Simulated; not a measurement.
# How long does r²SCAN take for Be5Zr?

The system is a crystal of composition Be5Zr. A relaxation of cell and atoms at the r²SCAN level (6 atoms, 9×9×12 k mesh) needed 40 s, on 1 thread of an Arm Neoverse V1. Every run below took under a minute.

Starting cell: 6 atoms, space group P6/mmm, edges of 4.567, 4.567 and 3.463 Å, angles of 90°, 90° and 120°, 10.43 Å³ per atom. Relaxations of cell and atoms, run with an electronic-structure code. Settings: a 9×9×12 k mesh; no spin polarisation.

| Method | Basis | Relaxed volume (Å³/atom) | Gap (eV) | Wall time | Hardware |
| --- | --- | --- | --- | --- | --- |
| PBE | PAW, 420 eV | 10.39 | none | 13 s | 1 thread, Arm Neoverse V2 |
| r²SCAN | PAW, 500 eV | 10.40 | none | 40 s | 1 thread, Arm Neoverse V1 |

No ratio is drawn from the two times, since the runs differ in hardware and settings.

The r²SCAN run was launched with `dft run input.yaml --threads 1 --pin off --max-ram 2560MiB --backend cpu --events-out ev --progress --plain --runs-dir out`.

Each time is the wall time of a single run on a host shared with other jobs, which makes it rough. The program was a development build of December 2026, and later builds may differ in speed. The results hold for the settings shown, and need not be converged.
